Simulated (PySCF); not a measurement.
How long does PBE0 take for CH5F2N?

CH5F2N has 9 atoms, and is taken here as neutral and with spin multiplicity 1. An NMR calculation at the PBE0/pcSseg-2 level (214 basis functions) took 35 s in PySCF, on 1 thread of an Arm Neoverse N1. Every run below took under a minute.

Neighbour distances: C–N 1.44 Å, N–H 1.01 Å, C–H 1.10 Å. No bond of normal length joins F, F and CH5N, which come within 1.63 Å. TDDFT calculation with polarisability, computed with PySCF 2.14.0 (with in-house routines). Settings: def2-SVPD (126 functions); density fitting. CAM-B3LYP (6 singlets and 2 triplets) took 18 s on 1 thread of an Arm Neoverse N1. Result: lowest singlet excitation 3.43 eV, HOMO–LUMO gap 7.16 eV.

The geometry is the same as above. NMR calculation with field gradients, run with PySCF 2.14.0 (with in-house routines). Settings: pcSseg-2 (214 functions); density fitting. PBE0 took 35 s on 1 thread of an Arm Neoverse N1. Result: mean C shielding 151.0 ppm, mean H shielding 28.54 ppm, HOMO–LUMO gap 5.09 eV.

Each time is the wall time of a single run on a host shared with other jobs, which makes it rough. Results belong to these settings; their convergence is not shown here.
